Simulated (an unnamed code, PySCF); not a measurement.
# How long does B3LYP take for C3H3?

C3H3 has 6 atoms, and is taken here with a charge of −1 and with spin multiplicity 3, which need not be its ground state. A run at the B3LYP-D3(BJ)/ma-def2-TZVP level (123 basis functions) finished in 3.9 s in PySCF, on 1 thread of an Arm Neoverse V1.

Neighbour distances: C–C 1.21 to 1.46 Å, C–H 1.10 Å. Single points, computed with PySCF 2.14.0 (with in-house routines). Settings: ma-def2-TZVP (123 functions); unrestricted; density fitting. Each one ran with 1 thread of an Arm Neoverse V1.
- OPBE: 7.9 s; energy −115.89772 hartree
- B3LYP-D3(BJ): 3.9 s; energy −115.95866 hartree
- PBE0-D3(BJ): 4.5 s; energy −115.79837 hartree

On like hardware and at like settings, PBE0-D3(BJ) took about 0.57 times as long as OPBE. A ratio under one can come from fewer iterations or a quieter host. The highest filled level lies above zero in at least one run, where the extra charge is then held only by the finite basis.

Another geometry was used too. Neighbour distances: C–C 1.23 to 1.49 Å, C–H 1.11 Å. Single point, computed with the unnamed code. Settings: def2-SVPD (84 functions); unrestricted; no search from other starts. r²SCAN-D4 result: energy −115.70989 hartree.

The r²SCAN-D4/def2-SVPD run was launched with `dft run input.yaml --threads 2 --pin off --max-ram 4350MiB --events-out events.jsonl --progress --plain --runs-dir runs`.

Times are wall-clock times, each measured once on a host shared with other jobs, which makes it rough. The unnamed code was a development build of December 2026. Results belong to these settings; their convergence is not shown here.
